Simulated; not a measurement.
# Timings for InHO2: PBE, CCSDT(Q) and more

InHO2 has 4 atoms, and is taken here as neutral and with spin multiplicity 3, which need not be its ground state. A run at the CCSDT(Q)/def2-SVP level (59 basis functions) took 25 s, on one NVIDIA H100 GPU and 2 threads of an AMD EPYC 7R13 (Zen 3).

Neighbour distances: In–O 2.00 Å, In–H 1.69 Å. Single points, run with an electronic-structure code. Settings: def2-SVP (59 functions); unrestricted; core potential.

| Method | Energy (hartree) | Correlation energy (hartree) | Wall time | Hardware | Notes |
| --- | --- | --- | --- | --- | --- |
| LDA | −339.47319 | – | 4.8 s | 1 thread, AMD EPYC 7R13 (Zen 3) |  |
| PBE | −340.73847 | – | 14 s | 1 thread, AMD EPYC 7R13 (Zen 3) |  |
| r²SCAN | −340.89486 | – | 12 s | 1 thread, AMD EPYC 7R13 (Zen 3) |  |
| HF | −339.28931 | – | 2.7 s | 1 thread, AMD EPYC 7R13 (Zen 3) |  |
| B3LYP | −340.96042 | – | 3.8 s | 1 thread, AMD EPYC 7R13 (Zen 3) |  |
| PBE0 | −340.73345 | – | 3.8 s | 1 thread, AMD EPYC 7R13 (Zen 3) |  |
| ωB97M-V | −340.79309 | – | 15 s | 1 thread, AMD EPYC 7R13 (Zen 3) |  |
| B2PLYP | −340.48120 | – | 6.5 s | 1 thread, AMD EPYC 7R13 (Zen 3) | 11 frozen orbitals |
| RPA@PBE | −339.82343 | −0.61293 | 13 s | 1 thread, AMD EPYC 7R13 (Zen 3) | 11 frozen orbitals |
| CCSD(T) | −339.66488 | −0.37558 | 17 s | 1 thread, AMD EPYC 7R13 (Zen 3) | 11 frozen orbitals |
| CCSDT(Q) | −339.66730 | −0.37798 | 25 s | 1 × NVIDIA H100 + 2 threads, AMD EPYC 7R13 (Zen 3) | 11 frozen orbitals |

No ratio to PBE is drawn for the higher levels, because of different hardware or searches for a lower state. CCSDT(Q) lies 2.42 millihartree below CCSD(T).

The CCSDT(Q) run was launched with `dft run in.yaml --threads 2 --pin off --events-out ev --progress --plain --max-ram 15360MiB --backend cuda --devices 0, --max-vram 18GiB`.

Each time is the wall time of a single run on a shared host, where other jobs can slow it. Other jobs may have used the GPU too. The times of the program are those of a development build of December 2026. Unless noted, its times include a search for a lower state from other starts. The results hold for the settings shown, and need not be converged.
